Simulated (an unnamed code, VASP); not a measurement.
# The cost of calculations on SrTa2As4

The system is a crystal of composition SrTa2As4. A relaxation of cell and atoms at the r²SCAN+rVV10 level (7 atoms, 6×6×6 k mesh) needed 60 min in VASP, with 1 MPI rank on an AMD EPYC (Zen 5).

Starting cell: 7 atoms, space group I4/mmm, edges of 5.644 Å, angles of 103.7°, 103.7° and 121.8°, 19.08 Å³ per atom. Relaxation of cell and atoms, computed with VASP 6.6.1. Settings: plane waves to 550 eV with PAW (As, Sr_sv, Ta_pv); a 6×6×6 k mesh; no spin polarisation. r²SCAN+rVV10 took 60 min with 1 MPI rank on an AMD EPYC (Zen 5). Result: relaxed volume 19.43 Å³/atom, no gap.

The time of r²SCAN+rVV10 includes a first relaxation with PBE, which took 11 min.

Starting cell: 7 atoms, space group I4/mmm, edges of 6.226 Å, angles of 104.6°, 104.6° and 119.7°, 25.89 Å³ per atom. Relaxation of cell and atoms, computed with the unnamed code. Further output: fields on a grid. Settings: plane waves to 420 eV with PAW; a 4×4×4 k mesh; no spin polarisation; PBEsol. Result: relaxed volume 19.08 Å³/atom, no gap.

Each step of the r²SCAN+rVV10 run was launched with `mpirun -np 1 vasp_std > vasp.out`.

Each time is the wall time of a single run on a shared host, where other jobs can slow it. Results belong to these settings; their convergence is not shown here.
